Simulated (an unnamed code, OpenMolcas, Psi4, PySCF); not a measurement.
BF3 at 17 levels of theory: results, times and hardware

BF3 has 4 atoms, and is taken here with a charge of −1 and with spin multiplicity 2. A run at the CCSD(T)/aug-cc-pVDZ level (92 basis functions) needed 1.9 min in the unnamed code, on 1 thread of an Arm Neoverse V2.

Neighbour distances: B–F 1.31 Å. Single points, run with the unnamed code. Settings: unrestricted.

Method    Basis                       Energy (hartree)  Correlation energy (hartree)  Wall time  Hardware                   Notes
PBE       aug-cc-pVDZ (92 functions)  −324.24194        –                             22 s       1 thread, Arm Neoverse V2
SVWN5     aug-cc-pVDZ (92 functions)  −322.40040        –                             6.3 s      1 thread, Arm Neoverse V2
r²SCAN    aug-cc-pVDZ (92 functions)  −324.42078        –                             36 s       1 thread, Arm Neoverse V2
HF        aug-cc-pVDZ (92 functions)  −323.17444        –                             23 s       1 thread, Arm Neoverse V2
HSE06     aug-cc-pVDZ (92 functions)  −324.23073        –                             37 s       1 thread, Arm Neoverse V2
PBE0      aug-cc-pVDZ (92 functions)  −324.24334        –                             34 s       1 thread, Arm Neoverse V2
ωB97M-V   aug-cc-pVDZ (92 functions)  −324.48149        –                             71 s       1 thread, Arm Neoverse V2
B2PLYP    aug-cc-pVDZ (92 functions)  −324.33795        –                             64 s       1 thread, Arm Neoverse V2  4 frozen orbitals
MP2       aug-cc-pVDZ (92 functions)  −323.86477        −0.69033                      34 s       1 thread, Arm Neoverse V2  4 frozen orbitals
RPA@PBE   aug-cc-pVDZ (92 functions)  −324.15175        −1.01905                      29 s       1 thread, Arm Neoverse V2  4 frozen orbitals
CCSD(T)   aug-cc-pVDZ (92 functions)  −323.88925        −0.71481                      1.9 min    1 thread, Arm Neoverse V2  4 frozen orbitals
CCSDT     STO-3G (20 functions)       −318.40678        −0.07404                      1.7 s      1 thread, Arm Neoverse V1  4 frozen orbitals
CCSDT(Q)  STO-3G (20 functions)       −318.40679        −0.07405                      2.9 s      1 thread, Arm Neoverse V1  4 frozen orbitals
full CI   STO-3G (20 functions)       −318.40674        –                             4.8 s      1 thread, Arm Neoverse V1  4 frozen orbitals

No ratio to PBE/aug-cc-pVDZ is drawn for the higher levels, because of different hardware or settings or searches for a lower state. The highest filled level lies above zero in at least one run, where the extra charge is then held only by the finite basis. MP2/aug-cc-pVDZ gives 97 % of the correlation energy of CCSD(T)/aug-cc-pVDZ. The T1 diagnostic reaches 0.053, so coupled cluster is less dependable here than usual.

The geometry is the same as above. Single points, run with Psi4 1.11. Settings: aug-cc-pVDZ (92 functions); unrestricted. Each run used 1 thread of an Intel Xeon at 2.5 GHz (Skylake/Cascade Lake).

Method  Energy (hartree)  Correlation energy (hartree)  Notes
SVWN5   −322.40040        –                             also forces
r²SCAN  −324.42078        –                             also forces
HF      −323.17063        –
PBE0    −324.23720        –                             also forces
B2PLYP  −324.32789        –                             4 frozen orbitals; density fitting for correlation
MP2     −323.85453        −0.68389                      4 frozen orbitals
MP3     −323.85146        −0.68083                      4 frozen orbitals
CCSD    −323.86058        −0.68995                      4 frozen orbitals

The highest filled level lies above zero in at least one run, where the extra charge is then held only by the finite basis. MP2 gives 99 % of the correlation energy of CCSD.

The geometry is the same as above. Single points, run with PySCF 2.14.0. Settings: aug-cc-pVDZ (92 functions); unrestricted. Each run used 1 thread of an Arm Neoverse V2.

Method   Energy (hartree)  Correlation energy (hartree)  Notes
PBE      −324.24194        –
r²SCAN   −324.42079        –
B3LYP    −324.56728        –
B2PLYP   −324.33795        –                             4 frozen orbitals
CCSD(T)  −323.88927        −0.71490                      4 frozen orbitals

The highest filled level lies above zero in at least one run, where the extra charge is then held only by the finite basis.

The geometry is the same as above. Single points, run with OpenMolcas 26.06. Settings: aug-cc-pVDZ (92 functions); unrestricted. Each one ran with 1 thread of an Arm Neoverse V1.

Method  Energy (hartree)
PBE     −324.24194
r²SCAN  −324.42079
HF      −323.17437
B3LYP   −324.56728

The highest filled level lies above zero in at least one run, where the extra charge is then held only by the finite basis.

The CCSD(T)/aug-cc-pVDZ (unnamed code) run was launched with:
    dft run in.yaml --threads 1 --pin off --max-ram 3480MiB --events-out events.jsonl --progress --plain --runs-dir runs

Each time is the wall time of a single run on a shared host, where other jobs can slow it. The unnamed code was a development build of December 2026, and later builds may differ in speed. Unless noted, its times include a search for a lower state from other starts. The results hold for the settings shown, and need not be converged.
